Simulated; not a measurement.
# GeH4O: results and run times by method

GeH4O has 6 atoms, and is taken here as neutral and with spin multiplicity 1. A run at the r²SCAN-D4/def2-SVP level (66 basis functions) finished in 0.85 s, on 2 threads of an Arm Neoverse V1. Every run below took under ten seconds.

Neighbour distances: Ge–O 1.76 Å, Ge–H 1.71 Å, O–H 0.95 Å. No bond of normal length joins GeH2O, H and H, which come within 0.80 Å. Single points, run with an electronic-structure code. Hardware for each run: 2 threads of an Arm Neoverse V1.

| Method | Basis | Energy (hartree) | Wall time | Notes |
| --- | --- | --- | --- | --- |
| r²SCAN-D4 | def2-SVP (66 functions) | −2154.21012 | 0.85 s | no search from other starts |
| HF | STO-3G (27 functions) | −2127.79888 | 0.10 s |  |

No cost ratio is given, since the runs differ in settings.

The r²SCAN-D4/def2-SVP run was launched with `dft run input.yaml --threads 2 --pin off --max-ram 4350MiB --events-out events.jsonl --progress --plain --runs-dir runs`.

Times are wall-clock times, each measured once on a host shared with other jobs, which makes it rough. The times of the program are those of a development build of December 2026. Unless noted, its times include a search for a lower state from other starts. Results belong to these settings; their convergence is not shown here.
